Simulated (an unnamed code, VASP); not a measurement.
# NaTi2N3: PBEsol and r²SCAN

The system is a crystal of composition NaTi2N3. A relaxation of cell and atoms at the r²SCAN+rVV10 level (6 atoms, 6×6×8 k mesh) took 50 s in the unnamed code, on 2 threads of an Intel Xeon Platinum 8488C (Sapphire Rapids).

Starting cell: 6 atoms, space group Cmmm, edges of 5.444, 5.444 and 2.904 Å, angles of 90°, 90° and 121°, 12.30 Å³ per atom. Relaxation of cell and atoms, computed with the unnamed code. Settings: plane waves to 500 eV with PAW; a 6×6×8 k mesh; no spin polarisation. r²SCAN+rVV10 took 50 s on 2 threads of an Intel Xeon Platinum 8488C (Sapphire Rapids). Result: relaxed volume 12.37 Å³/atom, no gap.

The cell is the same as at the start above. Single point with forces, stress and fields on a grid, run with VASP 6.6.1. Settings: plane waves to 520 eV with PAW (N, Na_pv, Ti_sv); a 6×6×6 k mesh; no spin polarisation; PBEsol. Result: no gap, pressure 0.3 GPa, largest force 0.027 eV/Å.

The r²SCAN+rVV10 run was launched with `dft run input.yaml --threads 2 --pin off --max-ram 2211MiB --backend cpu --events-out ev --progress --plain --runs-dir out`.

Times are wall-clock times, each measured once on a shared host, where other jobs can slow it. The unnamed code was a development build of December 2026, and later builds may differ in speed. Results belong to these settings; their convergence is not shown here.
